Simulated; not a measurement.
# InSiNH5Cl at 2 levels of theory: results, times and hardware

InSiNH5Cl has 9 atoms, and is taken here as neutral and with spin multiplicity 3, which need not be its ground state. A run at the PBE0/def2-TZVPD level (227 basis functions) finished in 17 s, on 2 threads of an Intel Xeon Platinum 8259CL (Cascade Lake). Every run below took under a minute.

Neighbour distances: In–Cl 2.50 Å, Si–N 1.76 Å, Si–H 1.49 to 1.50 Å, N–H 1.02 to 1.03 Å. No bond of normal length joins InCl and SiNH5, which come within 2.37 Å. Single point, computed with an electronic-structure code. Settings: def2-TZVPD (227 functions); unrestricted; core potential. PBE0 took 17 s on 2 threads of an Intel Xeon Platinum 8259CL (Cascade Lake). Result: energy −997.28483 hartree.

Another geometry was used too. Neighbour distances: In–Cl 2.46 Å, Si–N 1.75 Å, Si–H 1.46 to 1.47 Å, N–H 1.01 to 1.02 Å. No bond of normal length joins InCl and SiNH5, which come within 2.59 Å. Single point, run with an electronic-structure code. Settings: def2-SVP (101 functions); unrestricted; no search from other starts; core potential. r²SCAN-D4 took 4.2 s on 2 threads of an Intel Xeon Platinum 8259CL (Cascade Lake). Result: energy −997.27697 hartree.

The PBE0/def2-TZVPD run was launched with `dft run input.yaml --threads 2 --pin off --max-ram 4350MiB --events-out events.jsonl --progress --plain --runs-dir runs`.

Times are wall-clock times, each measured once on a shared host, where other jobs can slow it. The program was a development build of December 2026, and later builds may differ in speed. Unless noted, its times include a search for a lower state from other starts. Results belong to these settings; their convergence is not shown here.
